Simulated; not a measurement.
# CuGaNH4S: results and run times by method

CuGaNH4S has 8 atoms, and is taken here with a charge of +1 and with spin multiplicity 1. A run at the r²SCAN-D4/def2-SVP level (115 basis functions) took 2.6 s, on 2 threads of an Intel Xeon Platinum 8488C (Sapphire Rapids). Every run below took under ten seconds.

Neighbour distances: Ga–S 2.70 Å, Cu–S 2.19 Å, S–H 1.33 Å, N–H 1.02 Å. No bond of normal length joins CuGaHS and NH3, which come within 2.42 Å. Single points, run with an electronic-structure code. Each run used 2 threads of an Intel Xeon Platinum 8488C (Sapphire Rapids).
- r²SCAN-D4 (def2-SVP, 115 functions; no search from other starts): 2.6 s; energy −4019.83104 hartree, HOMO–LUMO gap 2.79 eV
- HF (STO-3G, 54 functions): 5.7 s; energy −3970.29749 hartree

No cost ratio is given, since the runs differ in settings.

The r²SCAN-D4/def2-SVP run was launched with `dft run input.yaml --threads 2 --pin off --max-ram 4350MiB --events-out events.jsonl --progress --plain --runs-dir runs`.

Times are wall-clock times, each measured once on a shared host, where other jobs can slow it. The times of the program are those of a development build of December 2026. Unless noted, its times include a search for a lower state from other starts. The results hold for the settings shown, and need not be converged.
